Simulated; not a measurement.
LiCNS at 2 levels of theory: results, times and hardware

The system is a crystal of composition LiCNS. A run at the r²SCAN level (16 atoms, 3×7×5 k mesh) finished in 63 s, on 1 thread of an Intel Xeon Platinum 8259CL (Cascade Lake). Every run below took under five minutes.

Cell: 16 atoms, space group Pnma, edges of 12.343, 3.859 and 5.345 Å, angles of 90°, 15.91 Å³ per atom. Single points with forces, stress, populations and field gradients, computed with an electronic-structure code. Settings: a 3×7×5 k mesh; no spin polarisation. Each run used 1 thread of an Intel Xeon Platinum 8259CL (Cascade Lake).

Method  Basis        Gap (eV)  Pressure (GPa)  Largest force (eV/Å)  Wall time
PBE     PAW, 420 eV  3.84      −0.4            0.649                 28 s
r²SCAN  PAW, 500 eV  4.25      −2.5            1.254                 63 s

No cost ratio is given, since the runs differ in settings. The forces show that the atoms are well away from equilibrium.

The r²SCAN run was launched with:
    dft run input.yaml --threads 1 --pin off --max-ram 2560MiB --backend cpu --events-out ev --progress --plain --runs-dir out

Each time is the wall time of a single run on a host shared with other jobs, which makes it rough. The program was a development build of December 2026, and later builds may differ in speed. Gaps are read on the k mesh, which can miss the band edges. The results hold for the settings shown, and need not be converged.
